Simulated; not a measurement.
# Timings for WNH: PBE, CCSDT(Q) and more

WNH has 3 atoms, and is taken here as neutral and with spin multiplicity 9, which need not be its ground state. A run at the CCSDT(Q)/def2-TZVPP level (101 basis functions) finished in 27 s, on one NVIDIA H100 GPU and 2 threads of an AMD EPYC 7R13 (Zen 3). Every run below took under a minute.

Neighbour distances: W–N 2.06 Å, N–H 1.03 Å. Single points, run with an electronic-structure code. Settings: core potential.

| Method | Basis | Energy (hartree) | Correlation energy (hartree) | Wall time | Hardware | Notes |
| --- | --- | --- | --- | --- | --- | --- |
| PBE | def2-TZVPP (101 functions) | −122.07851 | – | 7.0 s | 1 × NVIDIA H100 + 2 threads, AMD EPYC 7R13 (Zen 3) | unrestricted |
| r²SCAN | def2-TZVPP (101 functions) | −122.13810 | – | 5.5 s | 1 × NVIDIA H100 + 2 threads, AMD EPYC 7R13 (Zen 3) | unrestricted |
| HF | def2-QZVPP (168 functions) | −121.27678 | – | 4.8 s | 1 thread, AMD EPYC 7R13 (Zen 3) | unrestricted |
| B3LYP | def2-TZVPP (101 functions) | −122.12730 | – | 4.7 s | 1 × NVIDIA H100 + 2 threads, AMD EPYC 7R13 (Zen 3) | unrestricted |
| PBE0 | def2-TZVPP (101 functions) | −122.05178 | – | 3.7 s | 1 × NVIDIA H100 + 2 threads, AMD EPYC 7R13 (Zen 3) | unrestricted |
| ωB97M-V | def2-TZVPP (101 functions) | −122.00183 | – | 6.0 s | 1 × NVIDIA H100 + 2 threads, AMD EPYC 7R13 (Zen 3) | unrestricted |
| B2PLYP | def2-TZVPP (101 functions) | −121.86759 | – | 5.5 s | 1 × NVIDIA H100 + 2 threads, AMD EPYC 7R13 (Zen 3) | 5 frozen orbitals; unrestricted |
| MP2 | def2-mTZVP (58 functions) | −121.37728 | −0.14315 | 3.6 s | 1 thread, Intel Xeon Platinum 8488C (Sapphire Rapids) | 5 frozen orbitals; restricted open-shell |
| RPA@PBE | def2-TZVPP (101 functions) | −121.69234 | −0.44084 | 19 s | 1 × NVIDIA H100 + 2 threads, AMD EPYC 7R13 (Zen 3) | 5 frozen orbitals; unrestricted |
| CCSD(T) | def2-TZVPP (101 functions) | −121.52527 | −0.25252 | 38 s | 1 × NVIDIA H100 + 2 threads, AMD EPYC 7R13 (Zen 3) | 5 frozen orbitals; unrestricted |
| CCSD(T) | def2-QZVPP (168 functions) | −121.54450 | −0.26772 | 17 s | 1 × NVIDIA H100 + 2 threads, AMD EPYC 7R13 (Zen 3) | 5 frozen orbitals; unrestricted |
| CCSDT(Q) | def2-TZVPP (101 functions) | −121.52630 | −0.25354 | 27 s | 1 × NVIDIA H100 + 2 threads, AMD EPYC 7R13 (Zen 3) | 5 frozen orbitals; unrestricted |

No ratio to PBE/def2-TZVPP is drawn for the higher levels, because of different hardware or settings or searches for a lower state. CCSDT(Q)/def2-TZVPP lies 1.03 millihartree below CCSD(T)/def2-TZVPP. A busy host probably lengthened the runs of PBE/def2-TZVPP, B3LYP/def2-TZVPP and PBE0/def2-TZVPP.

The CCSDT(Q)/def2-TZVPP run was launched with `dft run in.yaml --threads 2 --pin off --events-out ev --progress --plain --max-ram 16896MiB --backend cuda --devices 0, --max-vram 18GiB`.

Times are wall-clock times, each measured once on a shared host, where other jobs can slow it. Other jobs may have used the GPU too. The times of the program are those of a development build of December 2026. Unless noted, its times include a search for a lower state from other starts. The results hold for the settings shown, and need not be converged.
